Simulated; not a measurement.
# CH6BLiOSi at 2 levels of theory: results, times and hardware

CH6BLiOSi (SMILES [Li][O][SiH2]CB) has 11 atoms, and is taken here as neutral and with spin multiplicity 1. A run at the r²SCAN-D4/def2-SVP level (99 basis functions) needed 2.2 s, on 2 threads of an Intel Xeon at 2.7 GHz. Every run below took under ten seconds.

Neighbour distances include: Si–O 1.59 Å, Si–C 1.93 Å, B–C 1.53 Å, Li–O 1.60 Å. Single points, computed with an electronic-structure code. Each run used 2 threads of an Intel Xeon at 2.7 GHz.

| Method | Basis | Energy (hartree) | Wall time | Notes |
| --- | --- | --- | --- | --- |
| r²SCAN-D4 | def2-SVP (99 functions) | −438.55296 | 2.2 s | no search from other starts |
| HF | STO-3G (35 functions) | −432.11467 | 0.53 s |  |

No ratio is drawn from the two times, since the runs differ in settings.

The r²SCAN-D4/def2-SVP run was launched with `dft run input.yaml --threads 2 --pin off --max-ram 4350MiB --events-out events.jsonl --progress --plain --runs-dir runs`.

Each time is the wall time of a single run on a shared host, where other jobs can slow it. The times of the program are those of a development build of December 2026. Unless noted, its times include a search for a lower state from other starts. Results belong to these settings; their convergence is not shown here.
